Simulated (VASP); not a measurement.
# ScB26N27 at 2 levels of theory: results, times and hardware

The system is a supercell of composition ScB26N27. A run at the r²SCAN level (54 atoms, 3×3×3 k mesh) finished in 22 min in VASP, with 1 MPI rank on an AMD EPYC 7R43 (Zen 3).

Cell: 54 atoms, edges of 7.669 Å, angles of 60°, 5.91 Å³ per atom. Single points with forces and stress, computed with VASP 6.6.1. Settings: a 3×3×3 k mesh; no spin polarisation.

| Method | Basis | Gap (eV) | Pressure (GPa) | Largest force (eV/Å) | Wall time | Hardware | Notes |
| --- | --- | --- | --- | --- | --- | --- | --- |
| PBE | PAW (B, N, Sc_sv), 520 eV | 4.25 | 20.5 | 0.111 | 17 min | 1 MPI rank, AMD EPYC (Zen 3) |  |
| r²SCAN | PAW (B, N, Sc_sv), 580 eV | 4.77 | 17.2 | 0.100 | 22 min | 1 MPI rank, AMD EPYC 7R43 (Zen 3) | also field gradients |

No ratio is drawn from the two times, since the runs differ in hardware and settings. The time of r²SCAN includes a first step with PBE, which took 6.0 min.

Each step of the r²SCAN run was launched with `mpirun -np 1 vasp_std > vasp.out`.

Each time is the wall time of a single run on a host shared with other jobs, which makes it rough. Gaps lie between the cell's highest filled and lowest empty level on the k mesh. Results belong to these settings; their convergence is not shown here.
